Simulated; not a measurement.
The cost of calculations on CH4BCl2FO

CH4BCl2FO has 10 atoms, and is taken here as neutral and with spin multiplicity 1. A geometry optimisation at the B3LYP/6-31G* level (106 basis functions) took 78 s, on 2 threads of an Intel Xeon Platinum 8488C (Sapphire Rapids).

Neighbour distances at the start include: B–Cl 1.75 to 1.77 Å, B–F 1.32 Å, C–O 1.43 Å, O–H 0.99 Å. No bond of normal length joins BCl2F and CH4O, which come within 2.13 Å. Geometry optimisation, run with an electronic-structure code. Settings: 6-31G* (106 functions). B3LYP took 78 s on 2 threads of an Intel Xeon Platinum 8488C (Sapphire Rapids). Result: energy −1160.95992 hartree, dipole 5.96 D.

Neighbour distances at the start include: B–Cl 1.75 to 1.82 Å, B–F 1.30 Å, C–O 1.40 Å, O–H 0.97 Å. No bond of normal length joins BCl2F and CH4O, which come within 2.57 Å. Geometry optimisation, computed with an electronic-structure code. Settings: def2-SVP (112 functions). HF took 41 s on 2 threads of an Arm Neoverse V2. Result: energy −1157.85721 hartree, dipole 6.44 D.

The B3LYP/6-31G* run was launched with:
    dft run input.yaml --threads 2 --pin off --max-ram 3072MiB --backend cpu --events-out ev --progress --plain --runs-dir out

Times are wall-clock times, each measured once on a shared host, where other jobs can slow it. The times of the program are those of a development build of December 2026. Unless noted, its times include a search for a lower state from other starts. The results hold for the settings shown, and need not be converged.
